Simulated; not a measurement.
# CH6FGeNSi: results and run times by method

CH6FGeNSi (SMILES N=C(F)[SiH2][GeH3]) has 11 atoms, and is taken here as neutral and with spin multiplicity 3, which need not be its ground state. A run at the RPA@HF/pcseg-2 level (251 basis functions) took 54 s, on 4 threads of an Intel Xeon Platinum 8488C (Sapphire Rapids). Every run below took under a minute.

Neighbour distances include: Ge–Si 2.38 Å, Si–C 1.90 Å, C–F 1.35 Å, C–N 1.25 Å. Single points, run with an electronic-structure code. Hardware for each run: 4 threads of an Intel Xeon Platinum 8488C (Sapphire Rapids).

| Method | Basis | Energy (hartree) | Correlation energy (hartree) | Dipole (D) | Wall time | Notes |
| --- | --- | --- | --- | --- | --- | --- |
| B97M-V | aug-pcseg-2 (385 functions) | −2562.22178 | – | 1.89 | 45 s | unrestricted; also forces |
| ωB97X-V | cc-pVDZ (117 functions) | −2562.27619 | – | – | 54 s | unrestricted |
| RPA@HF | pcseg-2 (251 functions) | −2560.43700 | −0.97936 | – | 54 s | 22 frozen orbitals; restricted open-shell; density fitting |

No ratio to B97M-V/aug-pcseg-2 is drawn for ωB97X-V/cc-pVDZ or RPA@HF/pcseg-2, since the runs differ in settings.

The RPA@HF/pcseg-2 run was launched with `dft run in.yaml --threads 4 --pin off --events-out ev --progress --plain --max-ram 10444MiB`.

Times are wall-clock times, each measured once on a shared host, where other jobs can slow it. The times of the program are those of a development build of December 2026. Unless noted, its times include a search for a lower state from other starts. Results belong to these settings; their convergence is not shown here.
